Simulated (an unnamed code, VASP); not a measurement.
# How long does r²SCAN take for Ti6?

The system is an interface cell of composition Ti6. A relaxation of the atoms and part of the cell at the r²SCAN level (6 atoms, 18×18×6 k mesh) took 57 s in the unnamed code, on 4 threads of an Intel Xeon 6975P-C (Granite Rapids).

Starting cell: 6 atoms, edges of 2.932, 2.932 and 13.951 Å, angles of 90°, 90° and 120°. Relaxation of the atoms and part of the cell, run with the unnamed code. Further output: fields on a grid. Settings: plane waves to 500 eV with PAW (an earlier set); an 18×18×6 k mesh; no spin polarisation. r²SCAN took 57 s on 4 threads of an Intel Xeon 6975P-C (Granite Rapids). Result: no gap.

Another structure of this composition: 6 atoms, edges of 2.936, 2.936 and 13.972 Å, angles of 90°, 90° and 120°. Single point with forces and stress, computed with VASP 6.6.1. Settings: plane waves to 400 eV with PAW (Ti_sv); an 18×18×6 k mesh; no spin polarisation; PBE. Result: no gap.

The r²SCAN run was launched with `dft run input.yaml --threads 4 --pin off --max-ram 10240MiB --backend cpu --events-out ev --progress --plain --runs-dir out`.

Each time is the wall time of a single run on a shared host, where other jobs can slow it. The unnamed code was a development build of December 2026, and later builds may differ in speed. The results hold for the settings shown, and need not be converged.
